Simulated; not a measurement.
# Timings for C10H20: PBE, B2PLYP and more

C10H20 has 30 atoms, and is taken here with a charge of −1 and with spin multiplicity 2. A run at the B2PLYP/aug-cc-pVDZ level (410 basis functions) finished in 39 s, on one NVIDIA H100 GPU and 4 threads of an AMD EPYC 7R13 (Zen 3).

Neighbour distances: C–C 1.34 to 1.54 Å, C–H 1.10 to 1.11 Å. Single points, run with an electronic-structure code. Settings: def2-TZVP (430 functions); unrestricted; no search from other starts. Each one ran with 4 threads of an Arm Neoverse V1.
- PBE-D4 (started from an earlier run): 20 s; energy −392.63636 hartree
- HSE06-D4 (started from an earlier run): 40 s; energy −392.66770 hartree
- PBE0-D4: 68 s; energy −392.69178 hartree

No ratio to PBE-D4 is drawn for HSE06-D4 or PBE0-D4, because of different settings or a start from an earlier run. The highest filled level lies above zero in at least one run, where the extra charge is then held only by the finite basis.

Another geometry was used too. Neighbour distances: C–C 1.32 to 1.58 Å, C–H 0.86 to 1.27 Å. No bond of normal length joins C10H18, H and H, which come within 1.40 Å. The geometry need not be a minimum. Single point with forces, run with an electronic-structure code. Settings: aug-cc-pVDZ (410 functions); unrestricted. B2PLYP (10 frozen orbitals) took 39 s on one NVIDIA H100 GPU and 4 threads of an AMD EPYC 7R13 (Zen 3). Result: energy −392.31993 hartree.

The B2PLYP/aug-cc-pVDZ run was launched with `dft run in.yaml --threads 4 --pin off --events-out ev --progress --plain --max-ram 46080MiB --backend cuda --devices 0, --max-vram 37GiB`.

Each time is the wall time of a single run on a host shared with other jobs, which makes it rough. Other jobs may have used the GPU too. The times of the program are those of a development build of December 2026. Unless noted, its times include a search for a lower state from other starts. The results hold for the settings shown, and need not be converged.
